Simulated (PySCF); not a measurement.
# C7H11ClO: results and run times by method

C7H11ClO (SMILES CCC(C(=O)Cl)=C(C)C) has 20 atoms, and is taken here as neutral and with spin multiplicity 1. An NMR calculation at the B3LYP/pcSseg-1 level (215 basis functions) took 46 s in PySCF, on 1 thread of an Arm Neoverse V2.

Neighbour distances: C–Cl 1.81 Å, C–O 1.19 Å, C–C 1.36 to 1.53 Å, C–H 1.09 to 1.10 Å. NMR calculations, run with PySCF 2.14.0 (with in-house routines). Settings: pcSseg-1 (215 functions); density fitting. Hardware for each run: 1 thread of an Arm Neoverse V2.
- B3LYP: 46 s; mean C shielding 95.2 ppm, mean H shielding 29.45 ppm, HOMO–LUMO gap 5.38 eV
- PBE0 (continuum solvent, dichloromethane): 46 s; mean C shielding 100.4 ppm, mean H shielding 29.25 ppm, HOMO–LUMO gap 5.68 eV

No cost ratio is given, since the runs differ in settings.

Times are wall-clock times, each measured once on a shared host, where other jobs can slow it. The results hold for the settings shown, and need not be converged.
